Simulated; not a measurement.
# Timings for C3H2KNa: r²SCAN, CCSD(T) and more

C3H2KNa (SMILES [CH2][C]1[C]2[Na][K]12) has 7 atoms, and is taken here as neutral and with spin multiplicity 3, which need not be its ground state. A run at the CCSD(T)/def2-SVP level (91 basis functions) took 26 s, on 1 thread of an Intel Xeon 6975P-C (Granite Rapids). Every run below took under a minute.

Neighbour distances include: K–Na 3.63 Å, K–C 2.79 to 2.98 Å, Na–C 2.37 Å, C–C 1.27 to 1.37 Å. Single points, run with an electronic-structure code. Settings: unrestricted. Each one ran with 1 thread of an Intel Xeon 6975P-C (Granite Rapids).
- MP2 (def2-TZVPP, 186 functions; 9 frozen orbitals): 11 s; energy −876.50789 hartree, correlation energy −0.75861 hartree
- CCSD(T) (def2-SVP, 91 functions; 9 frozen orbitals): 26 s; energy −875.94646 hartree, correlation energy −0.46108 hartree

No cost ratio is given, since the runs differ in settings. ⟨S²⟩ of the unrestricted determinant reaches 2.22, against 2.00 for a pure spin state.

Another geometry was used too. Neighbour distances include: K–Na 3.27 Å, K–C 2.86 to 3.02 Å, Na–C 2.32 Å, C–C 1.24 to 1.36 Å. Single point, run with an electronic-structure code. Settings: def2-SVP (91 functions); unrestricted; no search from other starts. r²SCAN-D4 took 4.2 s on 1 thread of an Intel Xeon 6975P-C (Granite Rapids). Result: energy −877.27975 hartree.

The CCSD(T)/def2-SVP run was launched with `dft run input.yaml --threads 1 --pin off --max-ram 2610MiB --events-out events.jsonl --progress --plain --runs-dir runs`.

Each time is the wall time of a single run on a host shared with other jobs, which makes it rough. The program was a development build of December 2026, and later builds may differ in speed. Unless noted, its times include a search for a lower state from other starts. The results hold for the settings shown, and need not be converged.
